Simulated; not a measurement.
# SiNH6O2 at 2 levels of theory: results, times and hardware

SiNH6O2 (SMILES [NH3+][SiH](O)O) has 10 atoms, and is taken here with a charge of +1 and with spin multiplicity 3, which need not be its ground state. A run at the PBE0/def2-TZVPD level (214 basis functions) needed 36 s, on 2 threads of an Intel Xeon Platinum 8259CL (Cascade Lake). Every run below took under a minute.

Neighbour distances include: Si–O 1.61 to 1.62 Å, Si–N 1.89 Å, Si–H 1.46 Å, O–H 0.96 Å. Single point, computed with an electronic-structure code. Settings: def2-TZVPD (214 functions); unrestricted. PBE0 took 36 s on 2 threads of an Intel Xeon Platinum 8259CL (Cascade Lake). Result: energy −497.66369 hartree.

Another geometry was used too. Neighbour distances include: Si–O 1.59 Å, Si–N 1.89 Å, Si–H 1.44 Å, O–H 0.95 Å. Single point, computed with an electronic-structure code. Settings: def2-SVP (90 functions); unrestricted; no search from other starts. r²SCAN-D4 took 4.5 s on 2 threads of an Intel Xeon Platinum 8259CL (Cascade Lake). Result: energy −497.50667 hartree.

The PBE0/def2-TZVPD run was launched with `dft run input.yaml --threads 2 --pin off --max-ram 4350MiB --events-out events.jsonl --progress --plain --runs-dir runs`.

Times are wall-clock times, each measured once on a shared host, where other jobs can slow it. The program was a development build of December 2026, and later builds may differ in speed. Unless noted, its times include a search for a lower state from other starts. The results hold for the settings shown, and need not be converged.
